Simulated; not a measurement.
# What r²SCAN and CCSD(T) cost for Si2HClF

Si2HClF (SMILES F[SiH][Si]Cl) has 5 atoms, and is taken here as neutral and with spin multiplicity 2. A run at the CCSD(T)/def2-SVP level (73 basis functions) took 5.1 s, on 2 threads of an Intel Xeon Platinum 8259CL (Cascade Lake).

Neighbour distances: Si–Cl 2.16 Å, Si–Si 2.33 Å, Si–F 1.62 Å, Si–H 1.49 Å. Single points, run with an electronic-structure code. Settings: unrestricted. Each one ran with 2 threads of an Intel Xeon Platinum 8259CL (Cascade Lake).
- MP2 (def2-TZVPP, 171 functions; 16 frozen orbitals): 6.9 s; energy −1138.12886 hartree, correlation energy −0.63501 hartree
- CCSD(T) (def2-SVP, 73 functions; 16 frozen orbitals): 5.1 s; energy −1137.51990 hartree, correlation energy −0.52730 hartree

No cost ratio is given, since the runs differ in settings.

Another geometry was used too. Neighbour distances: Si–Cl 2.12 Å, Si–Si 2.25 Å, Si–F 1.64 Å, Si–H 1.47 Å. Single point, run with an electronic-structure code. Settings: def2-SVP (73 functions); unrestricted; no search from other starts. r²SCAN-D4 took 2.2 s on 2 threads of an Intel Xeon Platinum 8259CL (Cascade Lake). Result: energy −1139.09884 hartree.

The CCSD(T)/def2-SVP run was launched with `dft run input.yaml --threads 2 --pin off --max-ram 4350MiB --events-out events.jsonl --progress --plain --runs-dir runs`.

Each time is the wall time of a single run on a shared host, where other jobs can slow it. The times of the program are those of a development build of December 2026. Unless noted, its times include a search for a lower state from other starts. Results belong to these settings; their convergence is not shown here.
